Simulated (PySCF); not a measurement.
# What PBE and ωB97X cost for C3H6FP

C3H6FP has 11 atoms, and is taken here as neutral and with spin multiplicity 1. A run at the ωB97X-D3(BJ)/ma-def2-TZVP level (217 basis functions) took 24 s in PySCF, on 1 thread of an Intel Xeon at 2.7 GHz. Every run below took under a minute.

Neighbour distances include: C–P 1.79 Å, C–F 1.40 Å, C–C 1.49 to 1.53 Å, P–H 1.44 Å. Single points, run with PySCF 2.14.0 (with in-house routines). Settings: density fitting. Each run used 1 thread of an Intel Xeon at 2.7 GHz.

| Method | Basis | Energy (hartree) | HOMO–LUMO gap (eV) | Dipole (D) | Wall time |
| --- | --- | --- | --- | --- | --- |
| PBE-D3(BJ) | 6-31+G* (106 functions) | −558.65306 | 2.73 | 2.46 | 10 s |
| ωB97X-D3(BJ) | ma-def2-TZVP (217 functions) | −559.24897 | 8.70 | 2.38 | 24 s |

No cost ratio is given, since the runs differ in settings.

Times are wall-clock times, each measured once on a shared host, where other jobs can slow it. Results belong to these settings; their convergence is not shown here.
